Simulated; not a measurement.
# AlSiH4F at 6 levels of theory: results, times and hardware

AlSiH4F has 7 atoms, and is taken here as neutral and with spin multiplicity 1. A run at the CCSD(T)/def2-TZVPP level (171 basis functions) took 24 s, on 2 threads of an Arm Neoverse V2. Every run below took under a minute.

Neighbour distances: Si–F 1.60 Å, Si–H 1.48 to 1.50 Å, Al–H 1.66 Å. No bond of normal length joins SiH3F and AlH, which come within 2.33 Å. Single points, run with an electronic-structure code. Settings: def2-TZVPP (171 functions). Hardware for each run: 2 threads of an Arm Neoverse V2.
- PBE-D4: 1.8 s; energy −633.83265 hartree
- r²SCAN-D4: 3.6 s; energy −634.11799 hartree
- B3LYP-D4: 2.4 s; energy −634.28365 hartree
- PBE0-D4: 2.3 s; energy −633.88583 hartree, HOMO–LUMO gap 3.91 eV
- ωB97M-V: 8.0 s; energy −634.14986 hartree
- CCSD(T) (11 frozen orbitals): 24 s; energy −633.18841 hartree, correlation energy −0.50554 hartree

At the same numerical settings on the same kind of machine, r²SCAN-D4 took about 2.0 times as long as PBE-D4, ωB97M-V about 4.6 times and CCSD(T) about 14 times.

The CCSD(T) run was launched with `dft run in.yaml --threads 2 --pin off --events-out ev --progress --plain --max-ram 4352MiB`.

Times are wall-clock times, each measured once on a shared host, where other jobs can slow it. The times of the program are those of a development build of December 2026. Unless noted, its times include a search for a lower state from other starts. Results belong to these settings; their convergence is not shown here.
